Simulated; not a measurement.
# The cost of calculations on Si2NH3

Si2NH3 (SMILES N[Si]#[SiH]) has 6 atoms, and is taken here as neutral and with spin multiplicity 1. A geometry optimisation at the PBE0-D4/def2-TZVP level (123 basis functions) took 42 s, on 2 threads of an Arm Neoverse V1. Every run below took under five minutes.

Neighbour distances at the start: Si–Si 2.18 Å, Si–N 1.76 Å, Si–H 1.51 Å, N–H 1.01 Å. Geometry optimisations, computed with an electronic-structure code.

| Method | Basis | Energy (hartree) | Dipole (D) | Wall time | Hardware | Notes |
| --- | --- | --- | --- | --- | --- | --- |
| r²SCAN-D4 | def2-SVP (65 functions) | −635.16273 | 3.73 | 69 s | 1 thread, Arm Neoverse V1 |  |
| B3LYP-D4 | def2-SVP (65 functions) | −635.28909 | 3.46 | 69 s | 2 threads, Arm Neoverse V1 | unrestricted |
| PBE0-D4 | def2-TZVP (123 functions) | −635.20996 | 3.34 | 42 s | 2 threads, Arm Neoverse V1 |  |

No ratio to r²SCAN-D4/def2-SVP is drawn for B3LYP-D4/def2-SVP or PBE0-D4/def2-TZVP, since the runs differ in hardware and settings.

The PBE0-D4/def2-TZVP run was launched with `dft run in.yaml --threads 2 --pin off --events-out ev --progress --plain --max-ram 4352MiB`.

Times are wall-clock times, each measured once on a host shared with other jobs, which makes it rough. The program was a development build of December 2026, and later builds may differ in speed. Unless noted, its times include a search for a lower state from other starts. Results belong to these settings; their convergence is not shown here.
